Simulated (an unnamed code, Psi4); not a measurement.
# How long does CCSD(T) take for SnI2F2?

SnI2F2 (SMILES [F][Sn]([F])([I])[I]) has 5 atoms, and is taken here as neutral and with spin multiplicity 1. A run at the CCSD(T)/def2-TZVPP level (212 basis functions) needed 88 s in the unnamed code, on 4 threads of an Arm Neoverse V2. Every run below took under five minutes.

Neighbour distances: Sn–I 2.63 Å, Sn–F 1.90 Å. Single points, run with the unnamed code. Settings: core potential. Each run used 4 threads of an Arm Neoverse V2.

| Method | Basis | Energy (hartree) | Correlation energy (hartree) | HOMO–LUMO gap (eV) | Dipole (D) | Wall time | Notes |
| --- | --- | --- | --- | --- | --- | --- | --- |
| LDA | def2-TZVPP (212 functions) | −1007.23422 | – | 2.92 | – | 1.1 s |  |
| BLYP-D4 | def2-TZVPP (212 functions) | −1009.49813 | – | 2.95 | – | 1.8 s |  |
| B97M-V | def2-TZVPP (212 functions) | −1009.55508 | – | 3.68 | – | 7.5 s |  |
| r²SCAN-D4 | def2-TZVPP (212 functions) | −1009.89548 | – | 3.51 | 2.70 | 4.3 s | also forces |
| HSE06-D4 | def2-TZVPP (212 functions) | −1009.49386 | – | 4.25 | – | 3.3 s |  |
| PBE0-D4 | def2-TZVPP (212 functions) | −1009.50624 | – | 5.01 | – | 3.0 s |  |
| ωB97X-V | def2-TZVPP (212 functions) | −1009.54560 | – | 9.24 | – | 8.0 s |  |
| B2PLYP | def2-TZVPP (212 functions) | −1009.01281 | – | – | – | 6.0 s | 14 frozen orbitals |
| MP2 | def2-QZVPP (360 functions) | −1008.22732 | −2.40591 | – | – | 12 s | 14 frozen orbitals |
| RPA@PBE | def2-TZVPP (212 functions) | −1008.10065 | −2.37374 | – | – | 7.0 s | 14 frozen orbitals |
| CCSD(T) | def2-TZVPP (212 functions) | −1007.57573 | −1.77095 | – | – | 88 s | 14 frozen orbitals |

On like hardware and at like settings, B2PLYP/def2-TZVPP took about 5.2 times as long as LDA/def2-TZVPP, RPA@PBE/def2-TZVPP about 6.1 times and CCSD(T)/def2-TZVPP about 76 times. No ratio to LDA/def2-TZVPP is drawn for r²SCAN-D4/def2-TZVPP or MP2/def2-QZVPP, since the runs differ in settings.

Neighbour distances: Sn–I 2.63 Å, Sn–F 1.90 Å. Single points, computed with Psi4 1.11. Settings: density fitting; core potential.

| Method | Basis | Energy (hartree) | Correlation energy (hartree) | HOMO–LUMO gap (eV) | Dipole (D) | Notes |
| --- | --- | --- | --- | --- | --- | --- |
| PBE-D4 | def2-TZVPP (212 functions) | −1009.45334 | – | 3.07 | 2.66 |  |
| r²SCAN-D4 | def2-TZVPP (212 functions) | −1009.89523 | – | 3.52 | 2.70 |  |
| ωB97M-V | def2-TZVPP (212 functions) | −1009.53165 | – | 9.02 | 2.80 |  |
| MP2 | def2-QZVPP (360 functions) | −1008.22663 | −2.40543 | – | – | 14 frozen orbitals; density fitting for correlation |

No ratio to PBE-D4/def2-TZVPP is drawn for r²SCAN-D4/def2-TZVPP, ωB97M-V/def2-TZVPP or MP2/def2-QZVPP, since the runs differ in hardware or settings.

The CCSD(T)/def2-TZVPP run was launched with `dft run in.yaml --threads 4 --pin off --events-out ev --progress --plain --max-ram 10444MiB`.

Each time is the wall time of a single run on a host shared with other jobs, which makes it rough. The times of the unnamed code are those of a development build of December 2026. Unless noted, its times include a search for a lower state from other starts. The results hold for the settings shown, and need not be converged.
